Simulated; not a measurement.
Timings for SnNH7O3: LDA and r²SCAN

SnNH7O3 has 12 atoms, and is taken here as neutral and with spin multiplicity 1. A geometry optimisation at the r²SCAN-D4/def2-SVP level (117 basis functions) needed 43 s, on 4 threads of an Arm Neoverse V1. Every run below took under a minute.

Neighbour distances at the start: Sn–O 1.97 to 1.99 Å, Sn–H 1.70 Å, O–H 0.97 Å, N–H 1.02 to 1.04 Å. No bond of normal length joins SnH4O3 and NH3, which come within 2.21 Å. Geometry optimisation, computed with an electronic-structure code. Settings: def2-SVP (117 functions); core potential. r²SCAN-D4 took 43 s on 4 threads of an Arm Neoverse V1. Result: energy −498.69577 hartree, dipole 3.07 D.

Neighbour distances at the start: Sn–O 1.97 to 1.98 Å, Sn–H 1.70 Å, O–H 0.98 Å, N–H 1.03 to 1.04 Å. No bond of normal length joins SnH4O3 and NH3, which come within 1.93 Å. Geometry optimisation, run with an electronic-structure code. Settings: def2-SVP (117 functions); core potential. LDA took 30 s on 2 threads of an Arm Neoverse V1. Result: energy −496.31465 hartree, dipole 2.47 D.

The r²SCAN-D4 run was launched with:
    dft run input.yaml --threads 4 --pin off --max-ram 5120MiB --backend cpu --events-out ev --progress --plain --runs-dir out

Each time is the wall time of a single run on a shared host, where other jobs can slow it. The program was a development build of December 2026, and later builds may differ in speed. Unless noted, its times include a search for a lower state from other starts. The results hold for the settings shown, and need not be converged.
